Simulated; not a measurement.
# Si24H4O4 at 2 levels of theory: results, times and hardware

The system is a slab of composition Si24H4O4. A run at the HSE06 level (32 atoms, 4×3×1 k mesh) took 15 s, on one NVIDIA GB200 GPU and 8 threads of an Arm Neoverse V2. Every run below took under a minute.

Cell: 32 atoms, edges of 3.842, 5.433 and 36.629 Å, angles of 90°. Single point with forces, populations and analysis of states, computed with an electronic-structure code. Settings: plane waves to 420 eV with PAW; a 4×3×1 k mesh; no spin polarisation. HSE06 took 15 s on one NVIDIA GB200 GPU and 8 threads of an Arm Neoverse V2. Result: gap 1.38 eV, largest force 0.796 eV/Å.

The forces show that the atoms are well away from equilibrium.

Starting cell: 32 atoms, edges of 3.842, 5.433 and 36.629 Å, angles of 90°. Its atoms' positions may differ from those above. Relaxation of the atoms, computed with an electronic-structure code. Further output: populations. Settings: plane waves to 420 eV with PAW; a 6×4×1 k mesh; no spin polarisation. PBEsol took 18 s on one NVIDIA GB200 GPU and 8 threads of an Arm Neoverse V2. Result: gap 0.66 eV.

The HSE06 run was launched with `dft run in.yaml --threads 8 --pin off --max-ram 118750MiB --runs-dir r --events-out ev --progress --plain --backend cuda --devices 0, --max-vram 170GiB`.

Times are wall-clock times, each measured once on a host shared with other jobs, which makes it rough. Other jobs may have used the GPU too. The times of the program are those of a development build of December 2026. Gaps lie between the cell's highest filled and lowest empty level on the k mesh. Results belong to these settings; their convergence is not shown here.
